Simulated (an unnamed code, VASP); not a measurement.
# How long does r²SCAN take for Li2ZnSiSe4?

The system is a crystal of composition Li2ZnSiSe4. A run at the r²SCAN level (8 atoms, 6×6×6 k mesh) finished in 34 s in the unnamed code, on 2 threads of an Arm Neoverse V1.

Cell: 8 atoms, space group I-4, edges of 6.729 Å, angles of 128.4°, 128.4° and 75.9°, 22.73 Å³ per atom. Single points with forces and stress, run with the unnamed code. Settings: a 6×6×6 k mesh; no spin polarisation. Hardware for each run: 2 threads of an Arm Neoverse V1.

| Method | Basis | Gap (eV) | Pressure (GPa) | Largest force (eV/Å) | Wall time | Notes |
| --- | --- | --- | --- | --- | --- | --- |
| PBE | PAW, 420 eV | 2.72 | 1.4 | 0.204 | 21 s | also bands on a path |
| r²SCAN | PAW, 500 eV | 3.27 | 0.0 | 0.001 | 34 s |  |

No cost ratio is given, since the runs differ in settings.

Starting cell: 8 atoms, space group I-4, edges of 6.681 Å, angles of 128.3°, 128.3° and 76.1°, 22.32 Å³ per atom. Relaxation of cell and atoms, computed with VASP 6.6.1. Settings: plane waves to 830 eV with PAW (Li_sv, Se, Si, Zn); a 6×6×6 k mesh; no spin polarisation; r²SCAN+rVV10. Result: relaxed volume 22.39 Å³/atom, gap 3.22 eV.

The r²SCAN run was launched with `dft run input.yaml --threads 2 --pin off --max-ram 3686MiB --backend cpu --events-out ev --progress --plain --runs-dir out`.

Each time is the wall time of a single run on a host shared with other jobs, which makes it rough. The times of the unnamed code are those of a development build of December 2026. Gaps are read on the k mesh, which can miss the band edges. The results hold for the settings shown, and need not be converged.
